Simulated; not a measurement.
# CuSiH2SF: results and run times by method

CuSiH2SF has 6 atoms, and is taken here with a charge of +1 and with spin multiplicity 2. A run at the CCSD(T)/def2-SVP level (91 basis functions) took 32 s, on 2 threads of an Arm Neoverse V1. Every run below took under a minute.

Neighbour distances include: Cu–S 2.43 Å, Cu–Si 2.32 Å, Si–S 2.24 Å, Si–F 1.60 Å. Single points, run with an electronic-structure code. Settings: unrestricted. Each run used 2 threads of an Arm Neoverse V1.
- PBE0 (def2-TZVPD, 195 functions; also forces): 17 s; energy −2428.52194 hartree
- MP2 (def2-TZVPP, 207 functions; 16 frozen orbitals): 17 s; energy −2427.26981 hartree, correlation energy −1.37159 hartree
- CCSD(T) (def2-SVP, 91 functions; 16 frozen orbitals): 32 s; energy −2426.08402 hartree, correlation energy −0.79359 hartree

No ratio to PBE0/def2-TZVPD is drawn for MP2/def2-TZVPP or CCSD(T)/def2-SVP, since the runs differ in settings.

The CCSD(T)/def2-SVP run was launched with `dft run input.yaml --threads 2 --pin off --max-ram 4350MiB --events-out events.jsonl --progress --plain --runs-dir runs`.

Times are wall-clock times, each measured once on a shared host, where other jobs can slow it. The program was a development build of December 2026, and later builds may differ in speed. Unless noted, its times include a search for a lower state from other starts. Results belong to these settings; their convergence is not shown here.
